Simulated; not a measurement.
# What HF and r²SCAN cost for GaBGeSiH4

GaBGeSiH4 has 8 atoms, and is taken here as neutral and with spin multiplicity 1. A run at the r²SCAN-D4/def2-SVP level (116 basis functions) finished in 1.4 s, on 2 threads of an Intel Xeon 6975P-C (Granite Rapids). Every run below took under ten seconds.

Neighbour distances include: Ga–Ge 2.72 Å, Ge–Si 2.68 Å, Ga–Si 2.76 Å, B–Ge 2.53 Å. No bond of normal length joins GaBGeSiH3 and H, which come within 2.00 Å. Single points, run with an electronic-structure code. Each one ran with 2 threads of an Intel Xeon 6975P-C (Granite Rapids).

| Method | Basis | Energy (hartree) | HOMO–LUMO gap (eV) | Wall time | Notes |
| --- | --- | --- | --- | --- | --- |
| r²SCAN-D4 | def2-SVP (116 functions) | −4317.83464 | 2.06 | 1.4 s | no search from other starts |
| HF | STO-3G (54 functions) | −4264.70200 | – | 1.3 s |  |

No ratio is drawn from the two times, since the runs differ in settings.

The r²SCAN-D4/def2-SVP run was launched with `dft run input.yaml --threads 2 --pin off --max-ram 4350MiB --events-out events.jsonl --progress --plain --runs-dir runs`.

Times are wall-clock times, each measured once on a host shared with other jobs, which makes it rough. The program was a development build of December 2026, and later builds may differ in speed. Unless noted, its times include a search for a lower state from other starts. The results hold for the settings shown, and need not be converged.
